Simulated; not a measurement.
# Timings for CH10AsBSi: HF and r²SCAN

CH10AsBSi (SMILES C[BH-]([SiH3])[AsH3+]) has 14 atoms, and is taken here as neutral and with spin multiplicity 1. A run at the r²SCAN-D4/def2-SVP level (128 basis functions) needed 9.7 s, on 2 threads of an Intel Xeon at 2.5 GHz (Skylake/Cascade Lake). Every run below took under ten seconds.

Neighbour distances include: B–As 2.13 Å, B–Si 1.99 Å, B–C 1.62 Å, As–H 1.48 to 1.49 Å. Single points, computed with an electronic-structure code. Each run used 2 threads of an Intel Xeon at 2.5 GHz (Skylake/Cascade Lake).
- r²SCAN-D4 (def2-SVP, 128 functions; no search from other starts): 9.7 s; energy −2593.80640 hartree
- HF (STO-3G, 47 functions): 2.2 s; energy −2562.47035 hartree

No ratio is drawn from the two times, since the runs differ in settings. A busy host probably lengthened the run of HF/STO-3G.

The r²SCAN-D4/def2-SVP run was launched with `dft run input.yaml --threads 2 --pin off --max-ram 4350MiB --events-out events.jsonl --progress --plain --runs-dir runs`.

Each time is the wall time of a single run on a host shared with other jobs, which makes it rough. The program was a development build of December 2026, and later builds may differ in speed. Unless noted, its times include a search for a lower state from other starts. Results belong to these settings; their convergence is not shown here.
